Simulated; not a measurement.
# NiAl2 at 11 levels of theory: results, times and hardware

NiAl2 has 3 atoms, and is taken here with a charge of −1 and with spin multiplicity 4, which need not be its ground state. A run at the CCSD(T)/def2-TZVPPD level (163 basis functions) needed 58 s, on 4 threads of an Arm Neoverse V2, building on an earlier run. Every run below took under a minute.

Neighbour distances: Ni–Al 2.35 Å, Al–Al 2.62 Å. Single points, run with an electronic-structure code. Settings: unrestricted; no search from other starts. Each one ran with 4 threads of an Arm Neoverse V2.

| Method | Basis | Energy (hartree) | Correlation energy (hartree) | Wall time | Notes |
| --- | --- | --- | --- | --- | --- |
| PBE-D4 | def2-TZVPD (134 functions) | −1992.73331 | – | 2.9 s | started from an earlier run |
| revPBE-D4 | def2-TZVPD (134 functions) | −1993.04128 | – | 3.0 s | started from an earlier run |
| r²SCAN-D4 | def2-TZVPD (134 functions) | −1993.15079 | – | 14 s | started from an earlier run |
| HF | 6-31G (53 functions) | −1990.33599 | – | 2.9 s |  |
| BHLYP-D4 | def2-TZVPD (134 functions) | −1993.13657 | – | 9.0 s | started from an earlier run |
| PBE0-D4 | def2-TZVPD (134 functions) | −1992.74735 | – | 8.0 s | started from an earlier run |
| r²SCANh-D4 | def2-TZVPD (134 functions) | −1993.12030 | – | 18 s | started from an earlier run |
| PBE-QIDH | def2-TZVPD (134 functions) | −1992.36899 | – | 7.5 s | 15 frozen orbitals; started from an earlier run |
| MP2 | def2-TZVPD (134 functions) | −1991.41818 | −0.79529 | 10 s | 15 frozen orbitals; started from an earlier run |
| RPA@PBE | def2-TZVPD (134 functions) | −1991.64918 | −1.19670 | 3.7 s | 15 frozen orbitals; started from an earlier run |
| CCSD(T) | def2-TZVPPD (163 functions) | −1991.54776 | −0.92307 | 58 s | 15 frozen orbitals; started from an earlier run |

No ratio to PBE-D4/def2-TZVPD is drawn for the higher levels, because of different settings or a start from an earlier run. The highest filled level lies above zero in at least one run, where the extra charge is then held only by the finite basis. ⟨S²⟩ of the unrestricted determinant reaches 4.21, against 3.75 for a pure spin state. The T1 diagnostic reaches 0.060, so coupled cluster is less dependable here than usual.

The CCSD(T)/def2-TZVPPD run was launched with `dft run in.yaml --threads 4 --pin off --events-out ev --progress --plain --max-ram 3916MiB`.

Times are wall-clock times, each measured once on a shared host, where other jobs can slow it. The program was a development build of December 2026, and later builds may differ in speed. The results hold for the settings shown, and need not be converged.
